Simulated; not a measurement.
# The cost of calculations on C6H7BrO

C6H7BrO (SMILES C=C1CC(Br)CC1=O) has 15 atoms, and is taken here as neutral and with spin multiplicity 3, which need not be its ground state. A run at the PBE0/def2-SVPD level (240 basis functions) needed 24 s, on 4 threads of an Arm Neoverse V1. Every run below took under a minute.

Neighbour distances: C–Br 1.99 Å, C–O 1.21 Å, C–C 1.34 to 1.54 Å, C–H 1.09 to 1.11 Å. Single point, computed with an electronic-structure code. Settings: def2-SVPD (240 functions); unrestricted. PBE0 took 24 s on 4 threads of an Arm Neoverse V1. Result: energy −2880.93304 hartree.

Another geometry was used too. Neighbour distances: C–Br 1.98 Å, C–O 1.20 Å, C–C 1.33 to 1.53 Å, C–H 1.08 to 1.09 Å. Single point, run with an electronic-structure code. Settings: def2-SVP (165 functions); unrestricted; no search from other starts. r²SCAN-D4 took 7.5 s on 4 threads of an Arm Neoverse V1. Result: energy −2881.38713 hartree.

The PBE0/def2-SVPD run was launched with `dft run input.yaml --threads 4 --pin off --max-ram 7830MiB --events-out events.jsonl --progress --plain --runs-dir runs`.

Times are wall-clock times, each measured once on a host shared with other jobs, which makes it rough. The times of the program are those of a development build of December 2026. Unless noted, its times include a search for a lower state from other starts. The results hold for the settings shown, and need not be converged.
